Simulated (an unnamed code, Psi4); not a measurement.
# C2H7Si: results and run times by method

C2H7Si (SMILES [CH2][SiH2]C) has 10 atoms, and is taken here as neutral and with spin multiplicity 2. A run at the CCSD(T)/def2-SVP level (81 basis functions) took 12 s in the unnamed code, on 2 threads of an Intel Xeon at 2.5 GHz (Skylake/Cascade Lake).

Neighbour distances: Si–C 1.85 to 1.88 Å, Si–H 1.50 Å, C–H 1.10 Å. Single points, run with the unnamed code. Settings: unrestricted. Hardware for each run: 2 threads of an Intel Xeon at 2.5 GHz (Skylake/Cascade Lake).
- PBE0 (def2-TZVPD, 180 functions; also forces): 9.6 s; energy −369.67632 hartree, dipole 0.75 D
- MP2 (def2-TZVPP, 202 functions; 7 frozen orbitals): 9.3 s; energy −369.20665 hartree, correlation energy −0.45235 hartree
- CCSD(T) (def2-SVP, 81 functions; 7 frozen orbitals): 12 s; energy −368.99080 hartree, correlation energy −0.42858 hartree

No ratio to PBE0/def2-TZVPD is drawn for MP2/def2-TZVPP or CCSD(T)/def2-SVP, since the runs differ in settings.

Another geometry was used too. Neighbour distances: Si–C 1.87 Å, Si–H 1.49 Å, C–H 1.09 Å. Single point, computed with Psi4 1.11. Settings: def2-SVP (81 functions); unrestricted; density fitting; PBE-D3(BJ). Result: energy −369.42670 hartree, dipole 1.47 D.

Another geometry was used too. Neighbour distances: Si–C 1.84 to 1.91 Å, Si–H 1.47 Å, C–H 1.08 to 1.09 Å. Single point, run with the unnamed code. Settings: def2-SVP (81 functions); unrestricted; no search from other starts. r²SCAN-D4 took 3.0 s on 2 threads of an Intel Xeon at 2.5 GHz (Skylake/Cascade Lake). Result: energy −369.63214 hartree.

The CCSD(T)/def2-SVP run was launched with `dft run input.yaml --threads 2 --pin off --max-ram 4350MiB --events-out events.jsonl --progress --plain --runs-dir runs`.

Times are wall-clock times, each measured once on a host shared with other jobs, which makes it rough. The times of the unnamed code are those of a development build of December 2026. Unless noted, its times include a search for a lower state from other starts. Results belong to these settings; their convergence is not shown here.
